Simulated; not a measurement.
# CH5FSiTe at 2 levels of theory: results, times and hardware

CH5FSiTe has 9 atoms, and is taken here with a charge of +1 and with spin multiplicity 2. A run at the PBE0/def2-TZVPD level (224 basis functions) finished in 22 s, on 2 threads of an Intel Xeon at 2.5 GHz (Skylake/Cascade Lake). Every run below took under a minute.

Neighbour distances include: Si–Te 2.51 Å, Si–F 1.63 Å, Si–C 1.86 Å, Te–H 1.67 Å. Single point, computed with an electronic-structure code. Settings: def2-TZVPD (224 functions); unrestricted; core potential. PBE0 took 22 s on 2 threads of an Intel Xeon at 2.5 GHz (Skylake/Cascade Lake). Result: energy −698.06384 hartree.

Another geometry was used too. Neighbour distances include: Si–Te 2.39 Å, Si–F 1.54 Å, Si–C 1.78 Å, Te–H 1.59 Å. The geometry need not be a minimum. Single point with forces, computed with an electronic-structure code. Settings: def2-mTZVPP (131 functions); unrestricted; core potential. BLYP-D4 took 2.5 s on 4 threads of an Arm Neoverse V2. Result: energy −698.20534 hartree.

The PBE0/def2-TZVPD run was launched with `dft run input.yaml --threads 2 --pin off --max-ram 4350MiB --events-out events.jsonl --progress --plain --runs-dir runs`.

Times are wall-clock times, each measured once on a host shared with other jobs, which makes it rough. The program was a development build of December 2026, and later builds may differ in speed. Unless noted, its times include a search for a lower state from other starts. The results hold for the settings shown, and need not be converged.
